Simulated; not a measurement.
# How long does HSE06 take for Zn33S32?

The system is a supercell of composition Zn33S32 with a charge of +1 per cell. A run at the HSE06 level (65 atoms, 1×1×1 shifted k mesh) needed 43 s, on one NVIDIA GB200 GPU and 8 threads of an Arm Neoverse V2. Every run below took under five minutes.

Cell: 65 atoms, edges of 10.713 Å, angles of 90°, 18.91 Å³ per atom. Single points with forces, populations and analysis of states, computed with an electronic-structure code. Settings: a 1×1×1 shifted k mesh; spin-polarised; symmetry off.
- LDA (plane waves to 420 eV with PAW): 15 s on one NVIDIA H100 GPU and 2 threads of an AMD EPYC 7R13 (Zen 3); gap 0.15 eV, largest force 0.097 eV/Å, net moment 1.00 μB
- PBE (plane waves to 420 eV with PAW): 18 s on one NVIDIA H100 GPU and 2 threads of an AMD EPYC 7R13 (Zen 3); gap 0.24 eV, largest force 0.102 eV/Å, net moment 1.00 μB
- r²SCAN (plane waves to 500 eV with PAW): 25 s on one NVIDIA H100 GPU and 2 threads of an AMD EPYC 7R13 (Zen 3); gap 0.46 eV, largest force 0.070 eV/Å, net moment 1.00 μB
- HSE06 (plane waves to 420 eV with PAW): 43 s on one NVIDIA GB200 GPU and 8 threads of an Arm Neoverse V2; largest force 0.093 eV/Å
- PBE0 (plane waves to 420 eV with PAW): 2.3 min on one NVIDIA H100 GPU and 2 threads of an AMD EPYC 7R13 (Zen 3); largest force 0.110 eV/Å

No ratio to PBE is drawn for r²SCAN, HSE06 or PBE0, because of different hardware or settings or searches for a lower state. At one k point in this cell, the results of HSE06 and PBE0 may be off.

The HSE06 run was launched with `dft run in.yaml --threads 8 --pin off --max-ram 118750MiB --runs-dir r --events-out ev --progress --plain --backend cuda --devices 0, --max-vram 170GiB`.

Times are wall-clock times, each measured once on a shared host, where other jobs can slow it. Other jobs may have used the GPU too. The program was a development build of December 2026, and later builds may differ in speed. With spin, its times can include a search for a lower state. Gaps lie between the cell's highest filled and lowest empty level on the k mesh. Results belong to these settings; their convergence is not shown here.
